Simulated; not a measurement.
# How long does r²SCAN take for IrS?

The system is a crystal of composition IrS. A run at the r²SCAN level (2 atoms, 10×10×10 k mesh) took 3.3 s, on 2 threads of an Arm Neoverse V2.

Cell: 2 atoms, space group F-43m, edges of 3.729 Å, angles of 60°, 18.33 Å³ per atom. Single points with forces, stress and populations, computed with an electronic-structure code. Settings: a 10×10×10 k mesh; no spin polarisation. Each run used 2 threads of an Arm Neoverse V2.

| Method | Basis | Gap (eV) | Pressure (GPa) | Wall time | Notes |
| --- | --- | --- | --- | --- | --- |
| LDA | PAW, 420 eV | none | −8.4 | 1.5 s |  |
| PBEsol | PAW, 420 eV | none | −5.6 | 1.5 s |  |
| r²SCAN | PAW, 500 eV | none | −3.3 | 3.3 s | also fields on a grid |

No ratio to LDA is drawn for r²SCAN, since the runs differ in settings.

The r²SCAN run was launched with `dft run input.yaml --threads 2 --pin off --max-ram 2662MiB --backend cpu --events-out ev --progress --plain --runs-dir out`.

Each time is the wall time of a single run on a host shared with other jobs, which makes it rough. The program was a development build of December 2026, and later builds may differ in speed. The results hold for the settings shown, and need not be converged.
